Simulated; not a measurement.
# NbB7 at 8 levels of theory: results, times and hardware

NbB7 has 8 atoms, and is taken here as neutral and with spin multiplicity 3, which need not be its ground state. A run at the CCSD(T)/def2-SVP level (129 basis functions) needed 2.7 s, on one NVIDIA H100 GPU and 2 threads of an AMD EPYC 7R13 (Zen 3), building on an earlier run. Every run below took under a minute.

Neighbour distances: Nb–B 2.15 to 2.47 Å, B–B 1.58 to 1.86 Å. Single points, computed with an electronic-structure code. Settings: unrestricted; no search from other starts.

| Method | Basis | Energy (hartree) | Correlation energy (hartree) | Wall time | Hardware | Notes |
| --- | --- | --- | --- | --- | --- | --- |
| PBE-D4 | def2-TZVP (257 functions) | −230.50077 | – | 9.0 s | 2 threads, AMD EPYC 7R13 (Zen 3) | core potential; started from an earlier run |
| r²SCAN-D4 | def2-TZVP (257 functions) | −230.65311 | – | 21 s | 2 threads, AMD EPYC 7R13 (Zen 3) | core potential; started from an earlier run |
| HF | STO-3G (62 functions) | −3886.18058 | – | 1.9 s | 2 threads, AMD EPYC 7R13 (Zen 3) |  |
| BHLYP-D4 | def2-TZVP (257 functions) | −230.47597 | – | 25 s | 2 threads, AMD EPYC 7R13 (Zen 3) | core potential; started from an earlier run |
| PBE0-D4 | def2-TZVP (257 functions) | −230.47515 | – | 17 s | 2 threads, AMD EPYC 7R13 (Zen 3) | core potential; started from an earlier run |
| B2PLYP | def2-TZVP (257 functions) | −230.42750 | – | 23 s | 2 threads, AMD EPYC 7R13 (Zen 3) | 7 frozen orbitals; core potential; started from an earlier run |
| MP2 | def2-TZVP (257 functions) | −229.93184 | −1.08524 | 17 s | 2 threads, AMD EPYC 7R13 (Zen 3) | 7 frozen orbitals; core potential; started from an earlier run |
| CCSD(T) | def2-SVP (129 functions) | −229.63271 | −0.98084 | 2.7 s | 1 × NVIDIA H100 + 2 threads, AMD EPYC 7R13 (Zen 3) | 7 frozen orbitals; core potential; started from an earlier run |

No ratio to PBE-D4/def2-TZVP is drawn for the higher levels, because of different hardware or settings or a start from an earlier run. ⟨S²⟩ of the unrestricted determinant reaches 3.11, against 2.00 for a pure spin state. The T1 diagnostic reaches 0.059, so coupled cluster is less dependable here than usual.

The CCSD(T)/def2-SVP run was launched with `dft run in.yaml --threads 2 --pin off --events-out ev --progress --plain --max-ram 31744MiB --backend cuda --devices 0, --max-vram 18GiB`.

Times are wall-clock times, each measured once on a shared host, where other jobs can slow it. Other jobs may have used the GPU too. The program was a development build of December 2026, and later builds may differ in speed. Results belong to these settings; their convergence is not shown here.
